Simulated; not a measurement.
# AlB2NH3 at 2 levels of theory: results, times and hardware

AlB2NH3 has 7 atoms, and is taken here as neutral and with spin multiplicity 2. A run at the r²SCAN-D4/def2-SVP level (75 basis functions) finished in 4.5 s, on 1 thread of an Arm Neoverse V1. Every run below took under ten seconds.

Neighbour distances include: Al–N 1.89 Å, Al–B 2.07 to 2.10 Å, B–N 1.39 Å, B–B 1.54 Å. Single points, run with an electronic-structure code. Settings: unrestricted. Each one ran with 1 thread of an Arm Neoverse V1.

| Method | Basis | Energy (hartree) | Wall time | Notes |
| --- | --- | --- | --- | --- |
| r²SCAN-D4 | def2-SVP (75 functions) | −348.39142 | 4.5 s | no search from other starts |
| HF | STO-3G (27 functions) | −343.15988 | 0.18 s |  |

No cost ratio is given, since the runs differ in settings.

The r²SCAN-D4/def2-SVP run was launched with `dft run input.yaml --threads 1 --pin off --max-ram 2610MiB --events-out events.jsonl --progress --plain --runs-dir runs`.

Each time is the wall time of a single run on a host shared with other jobs, which makes it rough. The program was a development build of December 2026, and later builds may differ in speed. Unless noted, its times include a search for a lower state from other starts. Results belong to these settings; their convergence is not shown here.
